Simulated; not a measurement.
# How long does HSE06 take for LiZr32O64?

The system is a supercell of composition LiZr32O64 with a charge of +1 per cell. A run at the HSE06 level (97 atoms, 1×1×1 k mesh) took 3.1 min, on 8 threads of an Arm Neoverse V2.

Cell: 97 atoms, edges of 10.379, 10.483 and 10.758 Å, angles of 90°, 99.7° and 90°, 11.90 Å³ per atom. Single points with forces, computed with an electronic-structure code. Settings: no spin polarisation. Hardware for each run: 8 threads of an Arm Neoverse V2.

| Method | Basis | k mesh | Gap (eV) | Largest force (eV/Å) | Wall time |
| --- | --- | --- | --- | --- | --- |
| PBE | PAW (an earlier set), 420 eV | 1×1×1 shifted | 3.85 | 0.022 | 25 s |
| r²SCAN | PAW (an earlier set), 500 eV | 1×1×1 | 4.13 | 0.080 | 17 s |
| HSE06 | PAW (an earlier set), 420 eV | 1×1×1 | 5.19 | 0.233 | 3.1 min |

No ratio to PBE is drawn for r²SCAN or HSE06, since the runs differ in settings.

Another structure of this composition: 97 atoms, edges of 10.256, 10.423 and 10.590 Å, angles of 90°, 99.6° and 90°, 11.51 Å³ per atom. Single points with forces, populations and analysis of states, run with an electronic-structure code. Settings: a 1×1×1 shifted k mesh; no spin polarisation; symmetry off. Each one ran with one NVIDIA GB200 GPU and 8 threads of an Arm Neoverse V2.

| Method | Basis | Gap (eV) | Largest force (eV/Å) | Wall time |
| --- | --- | --- | --- | --- |
| r²SCAN | PAW, 500 eV | 4.39 | 0.114 | 4.3 s |
| HSE06 | PAW, 420 eV | 5.47 | 0.239 | 32 s |

No cost ratio is given, since the runs differ in settings.

The HSE06 (CPU) run was launched with `dft run input.yaml --threads 8 --pin off --max-ram 19783MiB --backend cpu --events-out ev --progress --plain --runs-dir out`.

Times are wall-clock times, each measured once on a shared host, where other jobs can slow it. Other jobs may have used the GPU too. The times of the program are those of a development build of December 2026. Gaps lie between the cell's highest filled and lowest empty level on the k mesh. Results belong to these settings; their convergence is not shown here.
